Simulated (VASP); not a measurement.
# The cost of calculations on KSnO3

The system is a crystal of composition KSnO3. A run at the r²SCAN+SOC level (5 atoms, 6×6×6 k mesh) took 14 min in VASP, with 1 MPI rank on an Intel Xeon.

Starting cell: 5 atoms, space group Pm-3m, edges of 4.052 Å, angles of 90°, 13.30 Å³ per atom. Relaxation of cell and atoms, computed with VASP 6.6.1. Settings: plane waves to 600 eV with PAW (K_sv, O, Sn_d); a 4×4×4 k mesh; no spin polarisation. LDA took 18 s with 1 MPI rank on an Intel Xeon 6975P-C (Granite Rapids). Result: relaxed volume 13.35 Å³/atom, no gap.

A busy host probably lengthened the run of LDA.

Another cell: 5 atoms, space group Pm-3m, edges of 4.224 Å, angles of 90°, 15.08 Å³ per atom. Single point with populations, run with VASP 6.6.1. Settings: plane waves to 660 eV with PAW (K_sv, O, Sn_d); a 6×6×6 k mesh; noncollinear spin. r²SCAN+SOC took 14 min with 1 MPI rank on an Intel Xeon. Result: pressure 3.0 GPa.

The time of r²SCAN+SOC includes a first step with PBE, which took 4.4 min.

Each step of the r²SCAN+SOC run was launched with `mpirun -np 1 vasp_ncl > vasp.out`.

Times are wall-clock times, each measured once on a shared host, where other jobs can slow it. Results belong to these settings; their convergence is not shown here.
